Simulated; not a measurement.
# The cost of calculations on Si3H6

Si3H6 has 9 atoms, and is taken here as neutral and with spin multiplicity 1. A run at the CCSD(T)/def2-TZVPP level (210 basis functions) took 70 s, on 2 threads of an Arm Neoverse N1. Every run below took under five minutes.

Neighbour distances: Si–Si 2.28 to 2.69 Å, Si–H 1.48 to 1.73 Å. Single points, computed with an electronic-structure code. Hardware for each run: 2 threads of an Arm Neoverse N1.

| Method | Basis | Energy (hartree) | Correlation energy (hartree) | HOMO–LUMO gap (eV) | Wall time | Notes |
| --- | --- | --- | --- | --- | --- | --- |
| BLYP-D4 | def2-TZVPP (210 functions) | −872.04084 | – | – | 4.1 s |  |
| PBE-D4 | def2-TZVPP (210 functions) | −871.59802 | – | – | 4.2 s |  |
| B97M-V | def2-TZVPP (210 functions) | −871.82978 | – | – | 19 s |  |
| r²SCAN-D4 | def2-TZVPP (210 functions) | −871.96320 | – | – | 8.5 s |  |
| B3LYP-D4 | def2-TZVPP (210 functions) | −872.12301 | – | – | 5.5 s |  |
| PBE0-D4 | def2-TZVPP (210 functions) | −871.68263 | – | 5.00 | 6.5 s |  |
| ωB97M-V | def2-TZVPP (210 functions) | −871.95909 | – | – | 19 s |  |
| PBE-QIDH | def2-TZVPP (210 functions) | −871.41119 | – | – | 11 s | 15 frozen orbitals |
| MP2 | def2-QZVPP (390 functions) | −870.66741 | −0.40609 | – | 35 s | 15 frozen orbitals |
| RPA@PBE | def2-TZVPP (210 functions) | −870.93904 | −0.75439 | – | 8.5 s | 15 frozen orbitals |
| CCSD(T) | def2-TZVPP (210 functions) | −870.69222 | −0.45702 | – | 70 s | 15 frozen orbitals |

At the same numerical settings on the same kind of machine, PBE-QIDH/def2-TZVPP took about 2.6 times as long as PBE-D4/def2-TZVPP, RPA@PBE/def2-TZVPP about 2.0 times and CCSD(T)/def2-TZVPP about 17 times. No ratio to PBE-D4/def2-TZVPP is drawn for MP2/def2-QZVPP, since the runs differ in settings.

The CCSD(T)/def2-TZVPP run was launched with `dft run in.yaml --threads 2 --pin off --events-out ev --progress --plain --max-ram 4352MiB`.

Times are wall-clock times, each measured once on a shared host, where other jobs can slow it. The program was a development build of December 2026, and later builds may differ in speed. Unless noted, its times include a search for a lower state from other starts. The results hold for the settings shown, and need not be converged.
